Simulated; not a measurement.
# C11H11W at 6 levels of theory: results, times and hardware

C11H11W has 23 atoms, and is taken here as neutral and with spin multiplicity 4, which need not be its ground state. A run at the MP2/def2-SVP level (241 basis functions) finished in 33 s, on 4 threads of an Intel Xeon at 2.5 GHz, building on an earlier run. Every run below took under five minutes.

Neighbour distances: W–C 2.28 to 2.69 Å, C–C 1.43 to 1.46 Å, C–H 1.10 Å. Single points, run with an electronic-structure code. Settings: unrestricted; no search from other starts; core potential; started from an earlier run. Each one ran with 4 threads of an Intel Xeon at 2.5 GHz.

| Method | Basis | Energy (hartree) | Correlation energy (hartree) | Wall time | Notes |
| --- | --- | --- | --- | --- | --- |
| PBE-D4 | def2-TZVP (447 functions) | −492.48130 | – | 37 s |  |
| r²SCAN-D4 | def2-TZVP (447 functions) | −492.77031 | – | 69 s |  |
| HF | def2-TZVP (447 functions) | −489.40386 | – | 93 s |  |
| PBE0-D4 | def2-TZVP (447 functions) | −492.47712 | – | 85 s |  |
| PBE-QIDH | def2-TZVP (447 functions) | −492.25905 | – | 2.4 min | 11 frozen orbitals |
| MP2 | def2-SVP (241 functions) | −490.72507 | −1.79744 | 33 s | 11 frozen orbitals |

No ratio to PBE-D4/def2-TZVP is drawn for the higher levels, because of different settings or a start from an earlier run. ⟨S²⟩ of the unrestricted determinant reaches 3.99, against 3.75 for a pure spin state.

The MP2/def2-SVP run was launched with `dft run in.yaml --threads 4 --pin off --events-out ev --progress --plain --max-ram 6963MiB`.

Times are wall-clock times, each measured once on a host shared with other jobs, which makes it rough. The times of the program are those of a development build of December 2026. Results belong to these settings; their convergence is not shown here.
